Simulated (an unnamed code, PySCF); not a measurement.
# How long does PBE0 take for C4H8O4?

C4H8O4 (SMILES COC(OC)OC=O) has 16 atoms, and is taken here as neutral and with spin multiplicity 1. An NMR calculation at the PBE0/pcSseg-1 level (176 basis functions) finished in 22 s in PySCF, on 1 thread of an Arm Neoverse V1.

Neighbour distances: C–O 1.19 to 1.45 Å, C–H 1.09 to 1.10 Å. NMR calculations, computed with PySCF 2.14.0 (with in-house routines). Settings: pcSseg-1 (176 functions); density fitting. Each run used 1 thread of an Arm Neoverse V1.
- LDA (continuum solvent, dichloromethane): 14 s; mean C shielding 83.0 ppm, mean H shielding 26.35 ppm, HOMO–LUMO gap 5.18 eV
- PBE0 (also field gradients): 22 s; mean C shielding 90.4 ppm, mean H shielding 27.05 ppm, HOMO–LUMO gap 8.17 eV

No ratio is drawn from the two times, since the runs differ in settings.

Another geometry was used too. Neighbour distances: C–O 1.19 to 1.42 Å, C–H 1.09 to 1.12 Å. Single point, run with the unnamed code. Settings: def2-SVP (152 functions); no search from other starts. r²SCAN-D4 result: energy −457.53128 hartree.

The r²SCAN-D4/def2-SVP run was launched with `dft run input.yaml --threads 4 --pin off --max-ram 7830MiB --events-out events.jsonl --progress --plain --runs-dir runs`.

Times are wall-clock times, each measured once on a host shared with other jobs, which makes it rough. The results hold for the settings shown, and need not be converged.
